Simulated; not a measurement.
# The cost of calculations on CH6O2Sn

CH6O2Sn (SMILES O[CH2][SnH-][OH2+]) has 10 atoms, and is taken here as neutral and with spin multiplicity 1. A geometry optimisation at the PBE0-D4/def2-SVP level (98 basis functions) took 23 s, on 2 threads of an AMD EPYC 9R45 (Zen 5).

Neighbour distances include: Sn–O 2.45 Å, Sn–C 2.32 Å, C–O 1.45 Å, Sn–H 1.85 Å. Single points, run with an electronic-structure code. Hardware for each run: 2 threads of an Arm Neoverse V2.
- r²SCAN-D4 (def2-SVP, 98 functions; no search from other starts; core potential): 1.5 s; energy −406.26353 hartree
- HF (STO-3G, 48 functions): 0.30 s; energy −6151.80219 hartree

No ratio is drawn from the two times, since the runs differ in settings.

Neighbour distances at the start include: Sn–O 2.08 Å, Sn–C 2.12 Å, C–O 1.36 Å, Sn–H 1.80 Å. Geometry optimisation, run with an electronic-structure code. Settings: def2-SVP (98 functions); core potential. PBE0-D4 took 23 s on 2 threads of an AMD EPYC 9R45 (Zen 5). Result: energy −406.06953 hartree, dipole 4.00 D.

The PBE0-D4/def2-SVP run was launched with `dft run input.yaml --threads 2 --pin off --max-ram 3072MiB --backend cpu --events-out ev --progress --plain --runs-dir out`.

Times are wall-clock times, each measured once on a host shared with other jobs, which makes it rough. The times of the program are those of a development build of December 2026. Unless noted, its times include a search for a lower state from other starts. Results belong to these settings; their convergence is not shown here.
